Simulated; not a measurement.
# Timings for C2LiNaO: HF and r²SCAN

C2LiNaO has 5 atoms, and is taken here as neutral and with spin multiplicity 1. A run at the r²SCAN-D4/def2-SVP level (66 basis functions) took 2.0 s, on 1 thread of an Arm Neoverse V1.

Neighbour distances: Na–C 2.22 to 2.40 Å, C–O 1.23 Å, C–C 1.26 Å, Li–C 1.85 to 2.19 Å. Single points, run with an electronic-structure code. Hardware for each run: 1 thread of an Arm Neoverse V1.

| Method | Basis | Energy (hartree) | Wall time | Notes |
| --- | --- | --- | --- | --- |
| r²SCAN-D4 | def2-SVP (66 functions) | −320.91660 | 2.0 s | no search from other starts |
| HF | STO-3G (29 functions) | −315.73704 | 0.16 s |  |

No cost ratio is given, since the runs differ in settings.

The r²SCAN-D4/def2-SVP run was launched with `dft run input.yaml --threads 1 --pin off --max-ram 2610MiB --events-out events.jsonl --progress --plain --runs-dir runs`.

Times are wall-clock times, each measured once on a shared host, where other jobs can slow it. The program was a development build of December 2026, and later builds may differ in speed. Unless noted, its times include a search for a lower state from other starts. The results hold for the settings shown, and need not be converged.
